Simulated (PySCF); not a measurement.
# C12H14O3: results and run times by method

C12H14O3 (SMILES COC(=O)c1cccc(C(C)C)cc1=O) has 29 atoms, and is taken here as neutral and with spin multiplicity 1. A run at the PBE0/6-31G* level (238 basis functions) finished in 35 s in PySCF, on 1 thread of an AMD EPYC 7B13 (Zen 3). Every run below took under five minutes.

Neighbour distances: C–O 1.21 to 1.42 Å, C–C 1.35 to 1.53 Å, C–H 1.08 to 1.10 Å. Single point, computed with PySCF 2.14.0 (with in-house routines). Settings: 6-31G* (238 functions); density fitting. PBE0 took 35 s on 1 thread of an AMD EPYC 7B13 (Zen 3). Result: energy −690.54401 hartree, HOMO–LUMO gap 4.65 eV, dipole 4.08 D.

The geometry is the same as above. NMR calculation, run with PySCF 2.14.0 (with in-house routines). Settings: 6-31G* (238 functions); density fitting. KT2 took 2.0 min on 1 thread of an AMD EPYC 7B13 (Zen 3). Result: mean C shielding 94.6 ppm, mean H shielding 28.81 ppm, HOMO–LUMO gap 2.61 eV.

Each time is the wall time of a single run on a shared host, where other jobs can slow it. Results belong to these settings; their convergence is not shown here.
